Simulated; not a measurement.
# SiH3SO at 6 levels of theory: results, times and hardware

SiH3SO has 6 atoms, and is taken here with a charge of −1 and with spin multiplicity 1. A run at the CCSD(T)/def2-TZVPPD level (190 basis functions) finished in 47 s, on 2 threads of an Arm Neoverse V2. Every run below took under a minute.

Neighbour distances: Si–S 2.58 Å, S–O 1.77 Å, Si–O 1.63 Å, Si–H 1.49 to 1.52 Å. Single points, computed with an electronic-structure code. Settings: def2-TZVPPD (190 functions). Each one ran with 2 threads of an Arm Neoverse V2.
- PBE-D4: 2.4 s; energy −764.41884 hartree
- r²SCAN-D4: 4.6 s; energy −764.72438 hartree
- B3LYP-D4: 3.7 s; energy −764.86929 hartree
- PBE0-D4: 3.4 s; energy −764.47383 hartree, HOMO–LUMO gap 3.98 eV
- ωB97M-V: 11 s; energy −764.74900 hartree
- CCSD(T) (11 frozen orbitals): 47 s; energy −763.77078 hartree, correlation energy −0.61634 hartree

On like hardware and at like settings, r²SCAN-D4 took about 1.9 times as long as PBE-D4, ωB97M-V about 4.4 times and CCSD(T) about 19 times.

The CCSD(T) run was launched with `dft run in.yaml --threads 2 --pin off --events-out ev --progress --plain --max-ram 4352MiB`.

Each time is the wall time of a single run on a host shared with other jobs, which makes it rough. The program was a development build of December 2026, and later builds may differ in speed. Unless noted, its times include a search for a lower state from other starts. The results hold for the settings shown, and need not be converged.
